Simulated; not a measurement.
# The cost of calculations on AlSiH2F3

AlSiH2F3 (SMILES F[Si](F)(F)[AlH2]) has 7 atoms, and is taken here as neutral and with spin multiplicity 1. A run at the CCSD(T)/def2-TZVPP level (205 basis functions) needed 1.8 min, on 2 threads of an Arm Neoverse V1. Every run below took under five minutes.

Neighbour distances: Al–Si 2.47 Å, Si–F 1.59 Å, Al–H 1.58 Å. Single points, run with an electronic-structure code. Each run used 2 threads of an Arm Neoverse V1.

| Method | Basis | Energy (hartree) | Correlation energy (hartree) | HOMO–LUMO gap (eV) | Dipole (D) | Wall time | Notes |
| --- | --- | --- | --- | --- | --- | --- | --- |
| LDA | def2-TZVPP (205 functions) | −828.87256 | – | 3.73 | – | 1.4 s |  |
| BLYP-D4 | def2-TZVPP (205 functions) | −832.98660 | – | 3.88 | – | 2.4 s |  |
| B97M-V | def2-TZVPP (205 functions) | −832.75799 | – | 4.19 | – | 10 s |  |
| r²SCAN-D4 | def2-TZVPP (205 functions) | −832.82093 | – | 4.40 | 2.18 | 6.5 s | also forces |
| HSE06-D4 | def2-TZVPP (205 functions) | −832.44945 | – | 5.10 | – | 4.0 s |  |
| LC-ωPBE | def2-TZVPP (205 functions) | −832.65753 | – | 10.59 | – | 3.2 s |  |
| PBE0-D4 | def2-TZVPP (205 functions) | −832.47429 | – | 5.87 | – | 3.4 s |  |
| PBE-QIDH | def2-TZVPP (205 functions) | −832.26748 | – | – | – | 6.5 s | 13 frozen orbitals |
| MP2 | def2-QZVPP (371 functions) | −831.74222 | −1.02293 | – | – | 20 s | 13 frozen orbitals |
| RPA@PBE | def2-TZVPP (205 functions) | −832.07568 | −1.45879 | – | – | 6.0 s | 13 frozen orbitals |
| CCSD(T) | def2-TZVPP (205 functions) | −831.67078 | −0.98307 | – | – | 1.8 min | 13 frozen orbitals |

On like hardware and at like settings, PBE-QIDH/def2-TZVPP took about 4.8 times as long as LDA/def2-TZVPP, RPA@PBE/def2-TZVPP about 4.5 times and CCSD(T)/def2-TZVPP about 81 times. No ratio to LDA/def2-TZVPP is drawn for r²SCAN-D4/def2-TZVPP or MP2/def2-QZVPP, since the runs differ in settings.

The CCSD(T)/def2-TZVPP run was launched with `dft run in.yaml --threads 2 --pin off --events-out ev --progress --plain --max-ram 4352MiB`.

Each time is the wall time of a single run on a shared host, where other jobs can slow it. The program was a development build of December 2026, and later builds may differ in speed. Unless noted, its times include a search for a lower state from other starts. Results belong to these settings; their convergence is not shown here.
